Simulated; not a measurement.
# Timings for C8H6N: HF and r²SCAN

C8H6N (SMILES C#Cc1cncc([CH2+])c1) has 15 atoms, and is taken here with a charge of +1 and with spin multiplicity 1. A run at the r²SCAN-D4/def2-SVP level (156 basis functions) took 2.4 s, on 4 threads of an Arm Neoverse V1. Every run below took under ten seconds.

Neighbour distances: C–N 1.28 to 1.30 Å, C–C 1.20 to 1.45 Å, C–H 1.05 to 1.08 Å. Single points, run with an electronic-structure code. Each run used 4 threads of an Arm Neoverse V1.

| Method | Basis | Energy (hartree) | Wall time | Notes |
| --- | --- | --- | --- | --- |
| r²SCAN-D4 | def2-SVP (156 functions) | −362.33049 | 2.4 s | no search from other starts |
| HF | STO-3G (51 functions) | −356.08410 | 0.26 s |  |

No ratio is drawn from the two times, since the runs differ in settings.

The r²SCAN-D4/def2-SVP run was launched with `dft run input.yaml --threads 4 --pin off --max-ram 7830MiB --events-out events.jsonl --progress --plain --runs-dir runs`.

Times are wall-clock times, each measured once on a host shared with other jobs, which makes it rough. The program was a development build of December 2026, and later builds may differ in speed. Unless noted, its times include a search for a lower state from other starts. The results hold for the settings shown, and need not be converged.
